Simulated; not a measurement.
# How long does PBE0 take for GaPH5O2Cl?

GaPH5O2Cl has 10 atoms, and is taken here as neutral and with spin multiplicity 1. A geometry optimisation at the PBE0-D4/def2-SVP level (121 basis functions) needed 20 s, on 4 threads of an Arm Neoverse V2. Every run below took under five minutes.

Neighbour distances at the start: Ga–Cl 2.14 Å, Ga–O 1.77 to 1.79 Å, P–H 1.43 to 1.44 Å, O–H 0.96 to 0.97 Å. No bond of normal length joins GaH2O2Cl and PH3, which come within 2.22 Å. Geometry optimisation, computed with an electronic-structure code. Settings: def2-SVP (121 functions). PBE0-D4 took 20 s on 4 threads of an Arm Neoverse V2. Result: energy −2878.65691 hartree, dipole 1.66 D.

Neighbour distances at the start: Ga–Cl 2.14 Å, Ga–O 1.75 to 1.78 Å, P–H 1.41 to 1.42 Å, O–H 0.94 Å. No bond of normal length joins GaH2O2Cl and PH3, which come within 2.22 Å. Geometry optimisation, run with an electronic-structure code. Settings: def2-SVP (121 functions). HF took 2.0 min on 2 threads of an Arm Neoverse N1. Result: energy −2875.61386 hartree, dipole 1.81 D.

The PBE0-D4 run was launched with `dft run input.yaml --threads 4 --pin off --max-ram 5120MiB --backend cpu --events-out ev --progress --plain --runs-dir out`.

Each time is the wall time of a single run on a host shared with other jobs, which makes it rough. The program was a development build of December 2026, and later builds may differ in speed. Unless noted, its times include a search for a lower state from other starts. The results hold for the settings shown, and need not be converged.
